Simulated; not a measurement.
# C4H11N at 2 levels of theory: results, times and hardware

C4H11N (SMILES CCNCC) has 16 atoms, and is taken here as neutral and with spin multiplicity 3, which need not be its ground state. A run at the B3LYP/6-31G* level (97 basis functions) took 33 s, on 1 thread of an Arm Neoverse V1. Every run below took under a minute.

Neighbour distances: C–N 1.45 Å, C–C 1.51 to 1.52 Å, N–H 1.01 Å, C–H 1.09 to 1.10 Å. Single points, run with an electronic-structure code. Settings: unrestricted. Hardware for each run: 1 thread of an Arm Neoverse V1.
- HF (3-21G, 67 functions): 2.4 s; energy −210.86861 hartree
- B3LYP (6-31G*, 97 functions): 33 s; energy −213.54396 hartree

No cost ratio is given, since the runs differ in settings.

The B3LYP/6-31G* run was launched with `dft run run.yaml --threads 1 --pin off --max-ram 3480MiB --events-out events.jsonl --progress --plain --runs-dir runs`.

Each time is the wall time of a single run on a shared host, where other jobs can slow it. The times of the program are those of a development build of December 2026. Unless noted, its times include a search for a lower state from other starts. Results belong to these settings; their convergence is not shown here.
